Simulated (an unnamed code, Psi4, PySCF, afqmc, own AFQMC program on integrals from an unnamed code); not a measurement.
Timings for NH2O: PBE and more

NH2O (SMILES N[O]) has 4 atoms, and is taken here as neutral and with spin multiplicity 2. A run at the AFQMC/HF/cc-pVDZ level (38 basis functions) finished in afqmc, building on an earlier run.

Neighbour distances: N–O 1.28 Å, N–H 1.02 Å. Single points, computed with the unnamed code. Settings: STO-3G (12 functions); unrestricted. Each one ran with 1 thread of an Arm Neoverse V2.

Method    Energy (hartree)  Correlation energy (hartree)  Wall time  Notes
PBE       −129.15287        –                             0.72 s
SVWN5     −128.28042        –                             0.46 s
r²SCAN    −129.24979        –                             1.8 s
HF        −128.67442        –                             0.06 s
B3LYP     −129.28958        –                             0.78 s
HSE06     −129.17158        –                             1.1 s
PBE0      −129.17726        –                             0.80 s
B2PLYP    −129.11234        –                             0.92 s     2 frozen orbitals
MP2       −128.73843        −0.06400                      0.06 s     2 frozen orbitals
RPA@PBE   −128.82283        −0.16692                      0.86 s     2 frozen orbitals
CCSD(T)   −128.76290        −0.08847                      0.12 s     2 frozen orbitals
CCSDT     −128.76335        −0.08893                      0.28 s     2 frozen orbitals
CCSDT(Q)  −128.76344        −0.08902                      0.44 s     2 frozen orbitals
CCSDTQ    −128.76347        −0.08905                      19 s       2 frozen orbitals
full CI   −128.76347        –                             0.22 s     2 frozen orbitals

No ratio to PBE is drawn for the higher levels, because of different settings or searches for a lower state. CCSDTQ lies 0.57 millihartree below CCSD(T).

Another geometry was used too. Neighbour distances: N–O 1.26 Å, N–H 1.01 Å. Single point, run with afqmc (an in-house AFQMC program). Settings: cc-pVDZ (38 functions); unrestricted; 13 correlated electrons; integrals made beforehand. AFQMC/HF (phaseless, with the HF trial state; statistical error 2.53 millihartree) result: energy −130.77040 hartree.

Neighbour distances: N–O 1.28 Å, N–H 1.02 Å. Single points, computed with PySCF 2.14.0. Settings: STO-3G (12 functions); unrestricted.

Method   Energy (hartree)  Correlation energy (hartree)  Dipole (D)  Notes
PBE      −129.15287        –                             2.09
r²SCAN   −129.24980        –                             2.11
HF       −128.67442        –                             1.82        also forces
B3LYP    −129.28958        –                             2.09
B2PLYP   −129.11234        –                             –           2 frozen orbitals
MP2      −128.73843        −0.06400                      –           2 frozen orbitals
CISD     −128.75922        −0.08480                      –           2 frozen orbitals
CCSD(T)  −128.76290        −0.08847                      –           2 frozen orbitals
CCSDT    −128.76335        −0.08893                      –           2 frozen orbitals

No ratio to PBE is drawn for the higher levels, because of a very short run. CCSDT lies 0.45 millihartree below CCSD(T).

The geometry is the same as just above. Single points, computed with Psi4 1.11. Settings: unrestricted.

Method   Basis                          Energy (hartree)  Correlation energy (hartree)  Dipole (D)  Notes
PBE      cc-pVTZ (88 functions)         −131.00375        –                             2.95
M06-L    cc-pVTZ (88 functions)         −131.11632        –                             2.94
B3LYP    6-31G* (34 functions)          −131.08269        –                             3.00        Cartesian functions
MP2      def2-TZVP (74 functions)       −130.86903        −0.41637                      –           2 frozen orbitals
CCSD(T)  aug-cc-pVDZ-DK (64 functions)  −130.88724        −0.38675                      –           2 frozen orbitals; DKH2

No ratio to PBE/cc-pVTZ is drawn for the higher levels, since the runs differ in hardware or settings.

The AFQMC/HF/cc-pVDZ run was launched with:
    afqmc ham --method phaseless --trial hf --walkers 120 --populations 1 --least-time 40 --time-step 0.005 --steps-per-block 20 --equilibration-blocks 112 --max-blocks 600 --target-error 0.00129 --factor-cut 1e-05 --start spin_pure --seed 3456 --taylor-order 6

Times are wall-clock times, each measured once on a shared host, where other jobs can slow it. The unnamed code was a development build of December 2026, and later builds may differ in speed. Unless noted, its times include a search for a lower state from other starts. The results hold for the settings shown, and need not be converged.
